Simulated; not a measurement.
# CHGaLiN: results and run times by method

CHGaLiN has 5 atoms, and is taken here as neutral and with spin multiplicity 1. A run at the r²SCAN-D4/def2-SVP level (74 basis functions) finished in 1.6 s, on 2 threads of an Arm Neoverse V1. Every run below took under ten seconds.

Neighbour distances include: Ga–N 1.97 Å, C–N 1.18 Å, Li–N 2.18 Å, Li–C 2.13 Å. Single points, run with an electronic-structure code. Each run used 2 threads of an Arm Neoverse V1.
- r²SCAN-D4 (def2-SVP, 74 functions; no search from other starts): 1.6 s; energy −2025.37032 hartree
- HF (STO-3G, 34 functions): 0.88 s; energy −1999.86981 hartree

No ratio is drawn from the two times, since the runs differ in settings.

The r²SCAN-D4/def2-SVP run was launched with `dft run input.yaml --threads 2 --pin off --max-ram 4350MiB --events-out events.jsonl --progress --plain --runs-dir runs`.

Each time is the wall time of a single run on a host shared with other jobs, which makes it rough. The times of the program are those of a development build of December 2026. Unless noted, its times include a search for a lower state from other starts. Results belong to these settings; their convergence is not shown here.
